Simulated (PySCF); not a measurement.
# Timings for C4H4FNS: WP04 and PBE0

C4H4FNS (SMILES FCc1ccsn1) has 11 atoms, and is taken here as neutral and with spin multiplicity 1. An NMR calculation at the PBE0/pcSseg-1 level (146 basis functions) needed 17 s in PySCF, on 1 thread of an Arm Neoverse V1.

Neighbour distances include: N–S 1.63 Å, C–S 1.71 Å, C–F 1.37 Å, C–N 1.31 Å. NMR calculations with field gradients, run with PySCF 2.14.0 (with in-house routines). Settings: pcSseg-1 (146 functions); density fitting. Each run used 1 thread of an Arm Neoverse V1.
- PBE0 (also fields on a grid): 17 s; mean C shielding 51.0 ppm, mean H shielding 24.63 ppm, HOMO–LUMO gap 6.57 eV
- WP04 (continuum solvent, acetonitrile): 14 s; mean C shielding 35.9 ppm, mean H shielding 24.88 ppm, HOMO–LUMO gap 5.55 eV

No cost ratio is given, since the runs differ in settings.

Times are wall-clock times, each measured once on a host shared with other jobs, which makes it rough. Results belong to these settings; their convergence is not shown here.
